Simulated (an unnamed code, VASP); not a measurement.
# What PBE and HSE06 cost for KMgLaWO6

The system is a crystal of composition KMgLaWO6. A run at the HSE06 level (10 atoms, 4×4×4 k mesh) needed 53 s in the unnamed code, on 8 threads of an Arm Neoverse V2.

Cell: 10 atoms, space group F-43m, edges of 5.583 Å, angles of 60°, 12.30 Å³ per atom. Single points with forces, stress and bands on a path, computed with the unnamed code. Settings: no spin polarisation. Hardware for each run: 8 threads of an Arm Neoverse V2.
- PBE (plane waves to 420 eV with PAW; 6×6×6 mesh): 4.1 s; gap 2.68 eV, pressure 4.6 GPa, largest force 0.284 eV/Å
- r²SCAN (plane waves to 500 eV with PAW; 6×6×6 mesh): 4.2 s; gap 3.08 eV, pressure 0.0 GPa, largest force 0.000 eV/Å
- HSE06 (plane waves to 420 eV with PAW; 4×4×4 mesh): 53 s; gap 4.18 eV, pressure −1.4 GPa, largest force 0.341 eV/Å
- PBE0 (plane waves to 420 eV with PAW; 4×4×4 mesh; also fields on a grid): 52 s; gap 4.94 eV, pressure −1.4 GPa, largest force 0.337 eV/Å

No ratio to PBE is drawn for r²SCAN, HSE06 or PBE0, since the runs differ in settings.

Starting cell: 10 atoms, space group F-43m, edges of 5.632 Å, angles of 60°, 12.63 Å³ per atom. Relaxation of cell and atoms, run with VASP 6.6.1. Settings: plane waves to 600 eV with PAW (K_sv, La, Mg, O, W_sv); a 6×6×6 k mesh; no spin polarisation. r²SCAN result: relaxed volume 12.31 Å³/atom, gap 3.05 eV.

The HSE06 run was launched with `dft run input.yaml --threads 8 --pin off --max-ram 11059MiB --backend cpu --events-out ev --progress --plain --runs-dir out`.

Times are wall-clock times, each measured once on a shared host, where other jobs can slow it. The times of the unnamed code are those of a development build of December 2026. Gaps are read on the k mesh, which can miss the band edges. The results hold for the settings shown, and need not be converged.
